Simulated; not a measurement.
# BaMg2: results and run times by method

The system is a crystal of composition BaMg2. A relaxation of cell and atoms at the r²SCAN level (12 atoms, 9×9×4 k mesh) took 2.5 min, on 4 threads of an Arm Neoverse V1. Every run below took under five minutes.

Starting cell: 12 atoms, space group P6_3/mmc, edges of 6.645, 6.645 and 10.582 Å, angles of 90°, 90° and 120°, 33.72 Å³ per atom. Relaxations of cell and atoms, computed with an electronic-structure code. Settings: no spin polarisation.

| Method | Basis | k mesh | Relaxed volume (Å³/atom) | Gap (eV) | Wall time | Hardware |
| --- | --- | --- | --- | --- | --- | --- |
| PBE | PAW, 420 eV | 6×6×4 | 33.76 | none | 1.9 min | 1 thread, AMD EPYC 7R43 (Zen 3) |
| r²SCAN | PAW, 500 eV | 9×9×4 | 33.94 | none | 2.5 min | 4 threads, Arm Neoverse V1 |

No cost ratio is given, since the runs differ in hardware and settings.

The r²SCAN run was launched with `dft run input.yaml --threads 4 --pin off --max-ram 8192MiB --backend cpu --events-out ev --progress --plain --runs-dir out`.

Times are wall-clock times, each measured once on a host shared with other jobs, which makes it rough. The times of the program are those of a development build of December 2026. Results belong to these settings; their convergence is not shown here.
